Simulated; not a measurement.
What PBE and r²SCAN cost for Sc2NF3

The system is a crystal of composition Sc2NF3. A run at the r²SCAN level (6 atoms, 8×6×6 k mesh) needed 28 s, on 1 thread of an Arm Neoverse V2. Every run below took under five minutes.

Cell: 6 atoms, space group Amm2, edges of 3.288, 4.975 and 4.975 Å, angles of 91.3°, 90° and 90°, 13.56 Å³ per atom. Single points with forces and stress, computed with an electronic-structure code. Settings: an 8×6×6 k mesh; no spin polarisation. Hardware for each run: 1 thread of an Arm Neoverse V2.

Method  Basis        Gap (eV)  Pressure (GPa)  Largest force (eV/Å)  Wall time  Notes
PBE     PAW, 420 eV  3.17      0.0             0.004                 1.8 min    also bands on a path, DOS, Bader charges, populations and fields on a grid
r²SCAN  PAW, 500 eV  3.53      −3.0            0.054                 28 s

No ratio is drawn from the two times, since the runs differ in settings.

The r²SCAN run was launched with:
    dft run input.yaml --threads 1 --pin off --max-ram 2560MiB --backend cpu --events-out ev --progress --plain --runs-dir out

Times are wall-clock times, each measured once on a shared host, where other jobs can slow it. The times of the program are those of a development build of December 2026. Gaps are read on the k mesh, which can miss the band edges. The results hold for the settings shown, and need not be converged.
